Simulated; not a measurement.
# What PBEsol and HSE06 cost for VGa47N48

The system is a supercell of composition VGa47N48 with a charge of +2 per cell. A run at the HSE06 level (96 atoms, 1×1×1 shifted k mesh) finished in 37 s, on one NVIDIA GB200 GPU and 8 threads of an Arm Neoverse V2. Every run below took under a minute.

Cell: 96 atoms, edges of 9.548, 11.025 and 10.371 Å, angles of 90°, 11.37 Å³ per atom. Single point with forces, populations and analysis of states, run with an electronic-structure code. Settings: plane waves to 420 eV with PAW; a 1×1×1 shifted k mesh; no spin polarisation; symmetry off. HSE06 took 37 s on one NVIDIA GB200 GPU and 8 threads of an Arm Neoverse V2. Result: gap 2.78 eV, largest force 0.406 eV/Å.

Starting cell: 96 atoms, edges of 9.548, 11.025 and 10.371 Å, angles of 90°, 11.37 Å³ per atom. Its atoms' positions may differ from those above. Relaxation of the atoms, computed with an electronic-structure code. Further output: populations. Settings: plane waves to 420 eV with PAW; a 1×1×1 shifted k mesh; no spin polarisation; symmetry off. PBEsol took 5.2 s on one NVIDIA GB200 GPU and 8 threads of an Arm Neoverse V2. Result: gap 1.59 eV.

The HSE06 run was launched with `dft run in.yaml --threads 8 --pin off --max-ram 118750MiB --runs-dir r --events-out ev --progress --plain --backend cuda --devices 0, --max-vram 170GiB`.

Times are wall-clock times, each measured once on a host shared with other jobs, which makes it rough. Other jobs may have used the GPU too. The program was a development build of December 2026, and later builds may differ in speed. Gaps lie between the cell's highest filled and lowest empty level on the k mesh. Results belong to these settings; their convergence is not shown here.
